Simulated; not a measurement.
Timings for C4H10OS2: HF and r²SCAN

C4H10OS2 (SMILES COCSCSC) has 17 atoms, and is taken here as neutral and with spin multiplicity 1. A run at the r²SCAN-D4/def2-SVP level (156 basis functions) took 1.2 s, on 4 threads of an Intel Xeon Platinum 8488C (Sapphire Rapids). Every run below took under ten seconds.

Neighbour distances: C–S 1.80 to 1.83 Å, C–O 1.40 to 1.41 Å, C–H 1.08 to 1.10 Å. Single points, computed with an electronic-structure code. Hardware for each run: 4 threads of an Intel Xeon Platinum 8488C (Sapphire Rapids).

Method     Basis                     Energy (hartree)  Wall time  Notes
r²SCAN-D4  def2-SVP (156 functions)  −1029.40683       1.2 s      no search from other starts
HF         STO-3G (53 functions)     −1015.64514       0.20 s

No cost ratio is given, since the runs differ in settings.

The r²SCAN-D4/def2-SVP run was launched with:
    dft run input.yaml --threads 4 --pin off --max-ram 7830MiB --events-out events.jsonl --progress --plain --runs-dir runs

Times are wall-clock times, each measured once on a host shared with other jobs, which makes it rough. The times of the program are those of a development build of December 2026. Unless noted, its times include a search for a lower state from other starts. Results belong to these settings; their convergence is not shown here.
